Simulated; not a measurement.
# How long does ωB97X-V take for C2H3ClOTe?

C2H3ClOTe has 8 atoms, and is taken here with a charge of +1 and with spin multiplicity 2. A run at the ωB97X-V/STO-3G level (54 basis functions) took 24 s, on 4 threads of an Arm Neoverse V1. Every run below took under a minute.

Neighbour distances include: Te–Cl 2.69 Å, C–Te 1.90 Å, C–Cl 1.35 Å, C–O 1.39 to 1.64 Å. The geometry need not be a minimum. Single point with forces, computed with an electronic-structure code. Settings: STO-3G (54 functions); unrestricted. ωB97X-V took 24 s on 4 threads of an Arm Neoverse V1. Result: energy −7154.63444 hartree.

Another geometry was used too. Neighbour distances include: C–Te 2.21 Å, C–Cl 1.88 Å, C–O 1.57 to 1.71 Å, C–C 1.24 Å. The geometry need not be a minimum. Single point, run with an electronic-structure code. Settings: def2-mTZVPP (140 functions); unrestricted; core potential. RPBE-D4 took 8.5 s on 4 threads of an Arm Neoverse V1. Result: energy −881.04389 hartree.

The ωB97X-V/STO-3G run was launched with `dft run in.yaml --threads 4 --pin off --events-out ev --progress --plain --max-ram 10444MiB`.

Each time is the wall time of a single run on a host shared with other jobs, which makes it rough. The program was a development build of December 2026, and later builds may differ in speed. Unless noted, its times include a search for a lower state from other starts. Results belong to these settings; their convergence is not shown here.
